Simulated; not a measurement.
The cost of calculations on C2HCl2FZr

C2HCl2FZr (SMILES C#[C][Zr]([F])([Cl])[Cl]) has 7 atoms, and is taken here as neutral and with spin multiplicity 1. A run at the CCSD(T)/def2-TZVPP level (247 basis functions) needed 4.9 min, on 4 threads of an Arm Neoverse V1. Every run below took under ten minutes.

Neighbour distances include: Zr–Cl 2.33 Å, Zr–F 1.88 Å, Zr–C 2.16 Å, C–C 1.22 Å. Single points, run with an electronic-structure code. Settings: core potential. Each one ran with 4 threads of an Arm Neoverse V1.

Method        Basis                       Energy (hartree)  Correlation energy (hartree)  HOMO–LUMO gap (eV)  Dipole (D)  Wall time  Notes
BLYP-D4       def2-TZVPP (247 functions)  −1144.37219       –                             4.07                –           3.0 s
revPBE-D4     def2-TZVPP (247 functions)  −1144.24721       –                             4.13                –           2.8 s
B97M-V        def2-TZVPP (247 functions)  −1144.15965       –                             4.52                –           12 s
r²SCAN-D4     def2-TZVPP (247 functions)  −1144.29683       –                             4.50                1.69        7.0 s      also forces
CAM-B3LYP-D4  def2-TZVPP (247 functions)  −1144.34160       –                             8.45                –           5.5 s
HSE06-D4      def2-TZVPP (247 functions)  −1143.88486       –                             5.29                –           4.9 s
PBE0-D4       def2-TZVPP (247 functions)  −1143.90967       –                             6.07                –           4.4 s
PBE-QIDH      def2-TZVPP (247 functions)  −1143.65477       –                             –                   –           8.0 s      13 frozen orbitals
MP2           def2-QZVPP (422 functions)  −1143.03553       −1.39724                      –                   –           18 s       13 frozen orbitals
RPA@PBE       def2-TZVPP (247 functions)  −1143.47112       −1.95959                      –                   –           6.5 s      13 frozen orbitals
CCSD(T)       def2-TZVPP (247 functions)  −1142.95438       −1.35328                      –                   –           4.9 min    13 frozen orbitals

On like hardware and at like settings, PBE-QIDH/def2-TZVPP took about 2.7 times as long as BLYP-D4/def2-TZVPP, RPA@PBE/def2-TZVPP about 2.2 times and CCSD(T)/def2-TZVPP about 97 times. No ratio to BLYP-D4/def2-TZVPP is drawn for r²SCAN-D4/def2-TZVPP or MP2/def2-QZVPP, since the runs differ in settings.

The CCSD(T)/def2-TZVPP run was launched with:
    dft run in.yaml --threads 4 --pin off --events-out ev --progress --plain --max-ram 10444MiB

Each time is the wall time of a single run on a host shared with other jobs, which makes it rough. The times of the program are those of a development build of December 2026. Unless noted, its times include a search for a lower state from other starts. Results belong to these settings; their convergence is not shown here.
